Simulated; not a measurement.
# Ca2SnN2 at 2 levels of theory: results, times and hardware

The system is a crystal of composition Ca2SnN2. A run at the r²SCAN level (20 atoms, 7×7×3 k mesh) took 4.0 min, on 1 thread of an Arm Neoverse V1. Every run below took under five minutes.

Cell: 20 atoms, space group Cmce, edges of 6.195, 6.195 and 12.130 Å, angles of 90°, 90° and 131.1°, 17.54 Å³ per atom. Single points with forces, stress, populations and field gradients, run with an electronic-structure code. Settings: a 7×7×3 k mesh; no spin polarisation. Each one ran with 1 thread of an Arm Neoverse V1.

| Method | Basis | Gap (eV) | Pressure (GPa) | Largest force (eV/Å) | Wall time |
| --- | --- | --- | --- | --- | --- |
| PBE | PAW, 420 eV | 0.01 | −0.2 | 0.035 | 2.0 min |
| r²SCAN | PAW, 500 eV | 0.07 | −2.2 | 0.253 | 4.0 min |

No cost ratio is given, since the runs differ in settings.

The r²SCAN run was launched with `dft run input.yaml --threads 1 --pin off --max-ram 2560MiB --backend cpu --events-out ev --progress --plain --runs-dir out`.

Times are wall-clock times, each measured once on a shared host, where other jobs can slow it. The program was a development build of December 2026, and later builds may differ in speed. Gaps are read on the k mesh, which can miss the band edges. The results hold for the settings shown, and need not be converged.
